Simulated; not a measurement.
# How long does r²SCAN take for ZnInNO?

ZnInNO has 4 atoms, and is taken here as neutral and with spin multiplicity 1. A run at the r²SCAN-D4/def2-SVP level (85 basis functions) took 2.1 s, on 2 threads of an Arm Neoverse V1.

Neighbour distances: Zn–In 2.90 Å, In–N 2.08 Å, Zn–N 2.15 Å, N–O 1.26 Å. Single points, run with an electronic-structure code. Hardware for each run: 2 threads of an Arm Neoverse V1.
- r²SCAN-D4 (def2-SVP, 85 functions; no search from other starts; core potential): 2.1 s; energy −2099.05233 hartree
- HF (STO-3G, 55 functions): 6.3 s; energy −7567.62275 hartree

No cost ratio is given, since the runs differ in settings.

The r²SCAN-D4/def2-SVP run was launched with `dft run input.yaml --threads 2 --pin off --max-ram 4350MiB --events-out events.jsonl --progress --plain --runs-dir runs`.

Times are wall-clock times, each measured once on a shared host, where other jobs can slow it. The times of the program are those of a development build of December 2026. Unless noted, its times include a search for a lower state from other starts. The results hold for the settings shown, and need not be converged.
